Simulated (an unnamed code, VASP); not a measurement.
NaAlBr4: results and run times by method

The system is a crystal of composition NaAlBr4. A relaxation of cell and atoms at the r²SCAN+rVV10 level (6 atoms, 4×6×4 k mesh) finished in 2.4 min in the unnamed code, on 2 threads of an Arm Neoverse V2.

Starting cell: 6 atoms, space group P2/m, edges of 8.497, 3.771 and 6.755 Å, angles of 90°, 125.5° and 90°, 29.38 Å³ per atom. Relaxation of cell and atoms, computed with the unnamed code. Settings: plane waves to 500 eV with PAW; a 4×6×4 k mesh; no spin polarisation. r²SCAN+rVV10 took 2.4 min on 2 threads of an Arm Neoverse V2. Result: relaxed volume 27.65 Å³/atom, gap 3.39 eV.

The cell is the same as at the start above. Single point with forces and stress, run with VASP 6.6.1. Settings: plane waves to 500 eV with PAW (Al, Br, Na_pv); a 4×6×4 k mesh; no spin polarisation; PBEsol. Result: gap 2.81 eV, pressure 0.0 GPa, largest force 0.010 eV/Å.

The r²SCAN+rVV10 run was launched with:
    dft run input.yaml --threads 2 --pin off --max-ram 2211MiB --backend cpu --events-out ev --progress --plain --runs-dir out

Times are wall-clock times, each measured once on a host shared with other jobs, which makes it rough. The times of the unnamed code are those of a development build of December 2026. Gaps are read on the k mesh, which can miss the band edges. Results belong to these settings; their convergence is not shown here.
